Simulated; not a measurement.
# C4H7FO2 at 3 levels of theory: results, times and hardware

C4H7FO2 (SMILES CCC(F)OC=O) has 14 atoms, and is taken here as neutral and with spin multiplicity 1. A run at the CCSD(T)/def2-SVP level (133 basis functions) took 26 s, on 4 threads of an Arm Neoverse V1. Every run below took under a minute.

Neighbour distances: C–F 1.37 Å, C–O 1.20 to 1.42 Å, C–C 1.51 to 1.53 Å, C–H 1.10 to 1.11 Å. Single points, run with an electronic-structure code. Each one ran with 4 threads of an Arm Neoverse V1.
- MP2 (def2-TZVPP, 315 functions; 7 frozen orbitals): 6.6 s; energy −406.27357 hartree, correlation energy −1.38069 hartree
- CCSD(T) (def2-SVP, 133 functions; 7 frozen orbitals): 26 s; energy −405.59138 hartree, correlation energy −1.17851 hartree

No cost ratio is given, since the runs differ in settings.

Another geometry was used too. Neighbour distances: C–F 1.37 Å, C–O 1.19 to 1.41 Å, C–C 1.52 Å, C–H 1.09 to 1.10 Å. Single point, run with an electronic-structure code. Settings: def2-SVP (133 functions); no search from other starts. r²SCAN-D4 took 1.7 s on 4 threads of an Arm Neoverse V1. Result: energy −406.42192 hartree.

The CCSD(T)/def2-SVP run was launched with `dft run input.yaml --threads 4 --pin off --max-ram 7830MiB --events-out events.jsonl --progress --plain --runs-dir runs`.

Times are wall-clock times, each measured once on a host shared with other jobs, which makes it rough. The times of the program are those of a development build of December 2026. Unless noted, its times include a search for a lower state from other starts. The results hold for the settings shown, and need not be converged.
